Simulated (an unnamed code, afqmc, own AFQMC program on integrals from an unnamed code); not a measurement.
# CH4Zn: results and run times by method

CH4Zn has 6 atoms, and is taken here with a charge of +1 and with spin multiplicity 2.

Neighbour distances: Zn–C 1.94 Å, Zn–H 1.54 Å, C–H 1.09 Å. Single points, computed with the unnamed code. Settings: unrestricted. Hardware for each run: 4 threads of an Arm Neoverse V2.

| Method | Basis | Energy (hartree) | Correlation energy (hartree) | Wall time | Notes |
| --- | --- | --- | --- | --- | --- |
| PBE-D4 | def2-TZVPP (151 functions) | −1819.21716 | – | 1.5 s |  |
| r²SCAN-D4 | def2-TZVPP (151 functions) | −1819.50318 | – | 3.1 s |  |
| B3LYP-D4 | def2-TZVPP (151 functions) | −1819.60315 | – | 1.9 s |  |
| PBE0-D4 | def2-TZVPP (151 functions) | −1819.24084 | – | 1.9 s |  |
| ωB97M-V | def2-TZVPP (151 functions) | −1819.40369 | – | 5.5 s |  |
| B2PLYP | def2-TZVPP (151 functions) | −1819.21694 | – | 3.5 s | 10 frozen orbitals |
| MP2 | def2-SVPD (86 functions) | −1817.89263 | −0.51589 | 1.6 s | 6 frozen orbitals; also forces |
| CCSD(T) | def2-TZVPP (151 functions) | −1818.32092 | −0.65898 | 35 s | 10 frozen orbitals |

No ratio to PBE-D4/def2-TZVPP is drawn for the higher levels, because of different settings or searches for a lower state.

Another geometry was used too. Neighbour distances: Zn–C 1.95 Å, Zn–H 1.55 Å, C–H 1.10 Å. The geometry need not be a minimum. Single point, computed with afqmc (an in-house AFQMC program). Settings: def2-TZVP (103 functions); unrestricted; 19 correlated electrons; integrals made beforehand; AFQMC/CISD (phaseless, with the CISD trial state; statistical error 0.19 millihartree). Result: energy −1818.23083 hartree.

The AFQMC/CISD/def2-TZVP run was launched with `afqmc ham --method phaseless --trial cisd --walkers 1800 --populations 20 --least-time 60 --time-step 0.005 --steps-per-block 50 --equilibration-blocks 40 --max-blocks 4000 --target-error 0.00026 --factor-cut 1e-05 --start spin_pure --seed 72 --release-times 0.24,0.51,0.99,1.5 --release-step 0.03 --release-every 4 --taylor-order 6`.

Times are wall-clock times, each measured once on a shared host, where other jobs can slow it. Other jobs may have used the GPU too. The times of the unnamed code are those of a development build of December 2026. Unless noted, its times include a search for a lower state from other starts. Results belong to these settings; their convergence is not shown here.
